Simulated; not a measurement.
# Cd13H30Te13 at 5 levels of theory: results, times and hardware

Cd13H30Te13 has 56 atoms, and is taken here as neutral and with spin multiplicity 1. A run at the RPA@PBE/def2-SVP level (891 basis functions) finished in 20 s, on one NVIDIA H100 GPU and 11 threads of an AMD EPYC 7R13 (Zen 3), building on an earlier run. Every run below took under a minute.

Neighbour distances: Cd–Te 2.81 to 3.52 Å, Cd–Cd 3.34 Å, Te–H 1.68 to 1.70 Å, Cd–H 1.68 to 2.08 Å. Single points, computed with an electronic-structure code. Settings: no search from other starts; core potential; started from an earlier run. Hardware for each run: one NVIDIA H100 GPU and 11 threads of an AMD EPYC 7R13 (Zen 3).
- PBE-D4 (def2-SVP, 891 functions; density fitting): 6.0 s; energy −5683.00513 hartree, HOMO–LUMO gap 3.00 eV
- r²SCAN-D4 (def2-TZVP, 1350 functions; density fitting): 10 s; energy −5685.84099 hartree, HOMO–LUMO gap 3.37 eV
- PBE0-D4 (def2-SVP, 891 functions; density fitting): 9.0 s; energy −5683.17366 hartree, HOMO–LUMO gap 4.58 eV
- MP2 (def2-SVP, 891 functions; 52 frozen orbitals): 19 s; energy −5664.12577 hartree, correlation energy −6.85480 hartree
- RPA@PBE (def2-SVP, 891 functions; 52 frozen orbitals): 20 s; energy −5666.59735 hartree, correlation energy −9.84046 hartree

No ratio to PBE-D4/def2-SVP is drawn for the higher levels, because of different settings or a start from an earlier run.

The RPA@PBE/def2-SVP run was launched with `dft run in.yaml --threads 11 --pin off --events-out ev --progress --plain --max-ram 110592MiB --backend cuda --devices 0, --max-vram 75GiB`.

Each time is the wall time of a single run on a host shared with other jobs, which makes it rough. The program was a development build of December 2026, and later builds may differ in speed. Results belong to these settings; their convergence is not shown here.
